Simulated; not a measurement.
# What r²SCAN and CCSD(T) cost for CNSe2

CNSe2 (SMILES [Se]=C=N[Se-]) has 4 atoms, and is taken here with a charge of −1 and with spin multiplicity 1. A run at the CCSD(T)/def2-SVPD level (122 basis functions) finished in 18 s, on 2 threads of an Intel Xeon at 2.5 GHz (Skylake/Cascade Lake).

Neighbour distances: N–Se 1.81 Å, C–Se 1.78 Å, C–N 1.17 Å. Single points, computed with an electronic-structure code. Hardware for each run: 2 threads of an Intel Xeon at 2.5 GHz (Skylake/Cascade Lake).

| Method | Basis | Energy (hartree) | Correlation energy (hartree) | HOMO–LUMO gap (eV) | Wall time | Notes |
| --- | --- | --- | --- | --- | --- | --- |
| PBE0 | def2-TZVPD (188 functions) | −4895.39005 | – | 4.44 | 13 s | also forces |
| MP2 | def2-TZVPPD (188 functions) | −4892.97218 | −0.88465 | – | 11 s | 20 frozen orbitals |
| CCSD(T) | def2-SVPD (122 functions) | −4892.19532 | −0.80517 | – | 18 s | 20 frozen orbitals |

No ratio to PBE0/def2-TZVPD is drawn for MP2/def2-TZVPPD or CCSD(T)/def2-SVPD, since the runs differ in settings.

Another geometry was used too. Neighbour distances: N–Se 1.75 Å, C–Se 1.73 Å, C–N 1.18 Å. Single point, run with an electronic-structure code. Settings: def2-SVPD (122 functions); no search from other starts. r²SCAN-D4 took 3.3 s on 2 threads of an Intel Xeon at 2.5 GHz (Skylake/Cascade Lake). Result: energy −4895.31564 hartree, HOMO–LUMO gap 3.66 eV.

The CCSD(T)/def2-SVPD run was launched with `dft run input.yaml --threads 2 --pin off --max-ram 4350MiB --events-out events.jsonl --progress --plain --runs-dir runs`.

Each time is the wall time of a single run on a shared host, where other jobs can slow it. The program was a development build of December 2026, and later builds may differ in speed. Unless noted, its times include a search for a lower state from other starts. The results hold for the settings shown, and need not be converged.
